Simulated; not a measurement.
# The cost of calculations on CGeO

CGeO has 3 atoms, and is taken here with a charge of +1 and with spin multiplicity 2. A run at the CCSDT(Q)/cc-pVTZ level (103 basis functions) finished in 53 s, on one NVIDIA H100 GPU and 2 threads of an AMD EPYC 7R13 (Zen 3). Every run below took under a minute.

Neighbour distances: Ge–C 1.92 Å, C–O 1.15 Å. Single points, run with an electronic-structure code. Settings: cc-pVTZ (103 functions); unrestricted.

| Method | Energy (hartree) | Correlation energy (hartree) | Wall time | Hardware | Notes |
| --- | --- | --- | --- | --- | --- |
| PBE | −2189.62217 | – | 10 s | 1 × NVIDIA H100 + 2 threads, AMD EPYC 7R13 (Zen 3) |  |
| r²SCAN | −2189.98185 | – | 11 s | 1 × NVIDIA H100 + 2 threads, AMD EPYC 7R13 (Zen 3) |  |
| HF | −2187.85934 | – | 8.5 s | 1 thread, AMD EPYC 7R13 (Zen 3) |  |
| B3LYP | −2190.10076 | – | 12 s | 1 × NVIDIA H100 + 2 threads, AMD EPYC 7R13 (Zen 3) |  |
| PBE0 | −2189.66230 | – | 10 s | 1 × NVIDIA H100 + 2 threads, AMD EPYC 7R13 (Zen 3) |  |
| ωB97M-V | −2189.91715 | – | 10 s | 1 × NVIDIA H100 + 2 threads, AMD EPYC 7R13 (Zen 3) |  |
| B2PLYP | −2189.57183 | – | 10 s | 1 × NVIDIA H100 + 2 threads, AMD EPYC 7R13 (Zen 3) | 16 frozen orbitals |
| RPA@PBE | −2188.49848 | −0.68378 | 13 s | 1 × NVIDIA H100 + 2 threads, AMD EPYC 7R13 (Zen 3) | 16 frozen orbitals |
| CCSD(T) | −2188.31602 | −0.45666 | 13 s | 1 × NVIDIA H100 + 2 threads, AMD EPYC 7R13 (Zen 3) | 16 frozen orbitals |
| CCSDT(Q) | −2188.31844 | −0.45908 | 53 s | 1 × NVIDIA H100 + 2 threads, AMD EPYC 7R13 (Zen 3) | 16 frozen orbitals |

No ratio to PBE is drawn for the higher levels, because of searches for a lower state. CCSDT(Q) lies 2.42 millihartree below CCSD(T).

Neighbour distances: Ge–C 1.92 Å, C–O 1.15 Å. Single points, run with an electronic-structure code. Settings: cc-pVDZ (55 functions); unrestricted. Hardware for each run: 1 thread of an Arm Neoverse V2.

| Method | Energy (hartree) | Correlation energy (hartree) | Wall time | Notes |
| --- | --- | --- | --- | --- |
| PBE | −2189.52218 | – | 1.6 s |  |
| MP2 | −2188.12161 | −0.36409 | 2.2 s | 11 frozen orbitals |

No cost ratio is given, because of searches for a lower state.

The CCSDT(Q)/cc-pVTZ run was launched with `dft run in.yaml --threads 2 --pin off --events-out ev --progress --plain --max-ram 24576MiB --backend cuda --devices 0, --max-vram 18GiB`.

Each time is the wall time of a single run on a host shared with other jobs, which makes it rough. Other jobs may have used the GPU too. The times of the program are those of a development build of December 2026. Unless noted, its times include a search for a lower state from other starts. The results hold for the settings shown, and need not be converged.
